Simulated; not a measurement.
# How long does CCSD(T) take for C3H4F2O3?

C3H4F2O3 (SMILES O=C(O)COC(F)F) has 12 atoms, and is taken here as neutral and with spin multiplicity 1. A run at the CCSD(T)/def2-SVP level (132 basis functions) needed 29 s, on 4 threads of an Arm Neoverse V1.

Neighbour distances include: C–F 1.34 to 1.37 Å, C–O 1.21 to 1.40 Å, C–C 1.52 Å, O–H 0.97 Å. Single points, run with an electronic-structure code. Hardware for each run: 4 threads of an Arm Neoverse V1.

| Method | Basis | Energy (hartree) | Correlation energy (hartree) | Wall time | Notes |
| --- | --- | --- | --- | --- | --- |
| MP2 | def2-TZVPP (304 functions) | −541.32378 | −1.67366 | 6.6 s | 8 frozen orbitals |
| CCSD(T) | def2-SVP (132 functions) | −540.36756 | −1.37435 | 29 s | 8 frozen orbitals |

No cost ratio is given, since the runs differ in settings.

Another geometry was used too. Neighbour distances include: C–F 1.33 to 1.36 Å, C–O 1.20 to 1.42 Å, C–C 1.52 Å, O–H 0.97 Å. Single point, computed with an electronic-structure code. Settings: def2-SVP (132 functions); no search from other starts. r²SCAN-D4 took 1.6 s on 4 threads of an Arm Neoverse V1. Result: energy −541.42230 hartree.

The CCSD(T)/def2-SVP run was launched with `dft run input.yaml --threads 4 --pin off --max-ram 7830MiB --events-out events.jsonl --progress --plain --runs-dir runs`.

Each time is the wall time of a single run on a host shared with other jobs, which makes it rough. The program was a development build of December 2026, and later builds may differ in speed. Unless noted, its times include a search for a lower state from other starts. The results hold for the settings shown, and need not be converged.
